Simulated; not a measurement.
BaSi23O48: results and run times by method

The system is a supercell of composition BaSi23O48 with a charge of +1 per cell. A run at the HSE06 level (72 atoms, 1×1×1 shifted k mesh) finished in 53 s, on one NVIDIA GB300 GPU and 8 threads of an Arm Neoverse V2.

Cell: 72 atoms, edges of 9.902, 9.902 and 10.886 Å, angles of 90°, 90° and 120°, 12.84 Å³ per atom. Single point with forces, populations and analysis of states, run with an electronic-structure code. Settings: plane waves to 420 eV with PAW; a 1×1×1 shifted k mesh; spin-polarised; symmetry off. HSE06 took 53 s on one NVIDIA GB300 GPU and 8 threads of an Arm Neoverse V2. Result: gap 1.02 eV, largest force 1.226 eV/Å, net moment 1.00 μB.

The forces show that the atoms are well away from equilibrium.

Starting cell: 72 atoms, edges of 9.902, 9.902 and 10.886 Å, angles of 90°, 90° and 120°, 12.84 Å³ per atom. Its atoms' positions may differ from those above. Relaxation of the atoms, computed with an electronic-structure code. Further output: populations. Settings: plane waves to 420 eV with PAW; a 1×1×1 shifted k mesh; spin-polarised; symmetry off. PBEsol took 38 s on one NVIDIA GB300 GPU and 8 threads of an Arm Neoverse V2. Result: gap 0.22 eV, net moment 1.00 μB.

The HSE06 run was launched with:
    dft run in.yaml --threads 8 --pin off --max-ram 118750MiB --runs-dir r --events-out ev --progress --plain --backend cuda --devices 0,

Each time is the wall time of a single run on a shared host, where other jobs can slow it. Other jobs may have used the GPU too. The program was a development build of December 2026, and later builds may differ in speed. With spin, its times can include a search for a lower state. Gaps lie between the cell's highest filled and lowest empty level on the k mesh. The 1×1×1 mesh is coarse, and a denser one would cost more. Some runs may not have reached the lowest state. Results belong to these settings; their convergence is not shown here.
